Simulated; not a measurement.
# The cost of calculations on C6Ir

C6Ir has 7 atoms, and is taken here with a charge of −1 and with spin multiplicity 1. A run at the CCSD(T)/def2-SVPD level (155 basis functions) took 90 s, on 4 threads of an Arm Neoverse V1, building on an earlier run.

Neighbour distances: Ir–C 1.81 to 1.82 Å, C–C 1.28 to 1.32 Å. Single points, computed with an electronic-structure code. Settings: no search from other starts; core potential; started from an earlier run. Each one ran with 4 threads of an Arm Neoverse V1.

| Method | Basis | Energy (hartree) | Correlation energy (hartree) | HOMO–LUMO gap (eV) | Wall time | Notes |
| --- | --- | --- | --- | --- | --- | --- |
| PBE-D4 | def2-TZVPD (265 functions) | −332.60461 | – | 0.07 | 3.5 s | also forces |
| revPBE-D4 | def2-TZVPD (265 functions) | −332.89552 | – | 0.08 | 3.8 s |  |
| r²SCAN-D4 | def2-TZVPD (265 functions) | −332.73435 | – | 0.22 | 5.5 s |  |
| PBE0-D4 | def2-TZVPD (265 functions) | −332.50300 | – | 1.59 | 8.5 s |  |
| r²SCANh-D4 | def2-TZVPD (265 functions) | −332.67769 | – | 0.80 | 9.5 s |  |
| ωB97X-V | def2-TZVPD (265 functions) | −332.64134 | – | 5.32 | 36 s |  |
| MP2 | def2-TZVPD (265 functions) | −331.80883 | −1.40651 | – | 32 s | 6 frozen orbitals |
| CCSD(T) | def2-SVPD (155 functions) | −331.39726 | −1.26768 | – | 90 s | 6 frozen orbitals |

No ratio to PBE-D4/def2-TZVPD is drawn for the higher levels, since the runs differ in settings.

The CCSD(T)/def2-SVPD run was launched with `dft run in.yaml --threads 4 --pin off --events-out ev --progress --plain --max-ram 4787MiB`.

Times are wall-clock times, each measured once on a shared host, where other jobs can slow it. The times of the program are those of a development build of December 2026. Results belong to these settings; their convergence is not shown here.
